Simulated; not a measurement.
# The cost of calculations on CH2AlFSn

CH2AlFSn (SMILES [F][AlH][CH]=[Sn]) has 6 atoms, and is taken here as neutral and with spin multiplicity 3, which need not be its ground state. A run at the PBE0/def2-TZVPD level (194 basis functions) took 14 s, on 2 threads of an Intel Xeon 6975P-C (Granite Rapids). Every run below took under a minute.

Neighbour distances include: Sn–C 2.22 Å, Al–F 1.65 Å, Al–C 1.97 Å, Al–H 1.53 Å. Single points, computed with an electronic-structure code. Settings: unrestricted. Each run used 2 threads of an Intel Xeon 6975P-C (Granite Rapids).

| Method | Basis | Energy (hartree) | Wall time | Notes |
| --- | --- | --- | --- | --- |
| r²SCAN-D4 | def2-SVP (82 functions) | −595.65759 | 1.3 s | no search from other starts; core potential |
| HF | STO-3G (48 functions) | −6338.84549 | 1.9 s |  |

No cost ratio is given, since the runs differ in settings.

Another geometry was used too. Neighbour distances include: Sn–C 1.99 Å, Al–F 1.67 Å, Al–C 1.90 Å, Al–H 1.59 Å. Single point, run with an electronic-structure code. Settings: def2-TZVPD (194 functions); unrestricted; core potential. PBE0 took 14 s on 2 threads of an Intel Xeon 6975P-C (Granite Rapids). Result: energy −595.67086 hartree.

The PBE0/def2-TZVPD run was launched with `dft run input.yaml --threads 2 --pin off --max-ram 4350MiB --events-out events.jsonl --progress --plain --runs-dir runs`.

Times are wall-clock times, each measured once on a shared host, where other jobs can slow it. The times of the program are those of a development build of December 2026. Unless noted, its times include a search for a lower state from other starts. Results belong to these settings; their convergence is not shown here.
